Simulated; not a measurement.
CH3AlOTe at 4 levels of theory: results, times and hardware

CH3AlOTe (SMILES [OH][Al]1[CH2][Te]1) has 7 atoms, and is taken here as neutral and with spin multiplicity 1. A run at the CCSD(T)/def2-SVP level (87 basis functions) took 10 s, on 1 thread of an Arm Neoverse V1. Every run below took under a minute.

Neighbour distances include: Al–Te 2.46 Å, C–Te 2.36 Å, Al–O 1.69 Å, Al–C 1.91 Å. Single points, run with an electronic-structure code. Settings: core potential. Hardware for each run: 1 thread of an Arm Neoverse V1.

Method   Basis                       Energy (hartree)  Correlation energy (hartree)  HOMO–LUMO gap (eV)  Dipole (D)  Wall time  Notes
PBE0     def2-TZVPD (206 functions)  −625.47496        –                             4.43                1.64        14 s       also forces
MP2      def2-TZVPP (196 functions)  −624.45776        −0.94657                      –                   –           7.8 s      11 frozen orbitals
CCSD(T)  def2-SVP (87 functions)     −623.81806        −0.54619                      –                   –           10 s       11 frozen orbitals

No ratio to PBE0/def2-TZVPD is drawn for MP2/def2-TZVPP or CCSD(T)/def2-SVP, since the runs differ in settings.

Another geometry was used too. Neighbour distances include: Al–Te 2.50 Å, C–Te 2.35 Å, Al–O 1.64 Å, Al–C 1.96 Å. Single point, run with an electronic-structure code. Settings: def2-SVP (87 functions); no search from other starts; core potential. r²SCAN-D4 took 2.8 s on 1 thread of an Arm Neoverse V1. Result: energy −625.48462 hartree.

The CCSD(T)/def2-SVP run was launched with:
    dft run input.yaml --threads 1 --pin off --max-ram 2610MiB --events-out events.jsonl --progress --plain --runs-dir runs

Each time is the wall time of a single run on a host shared with other jobs, which makes it rough. The times of the program are those of a development build of December 2026. Unless noted, its times include a search for a lower state from other starts. The results hold for the settings shown, and need not be converged.
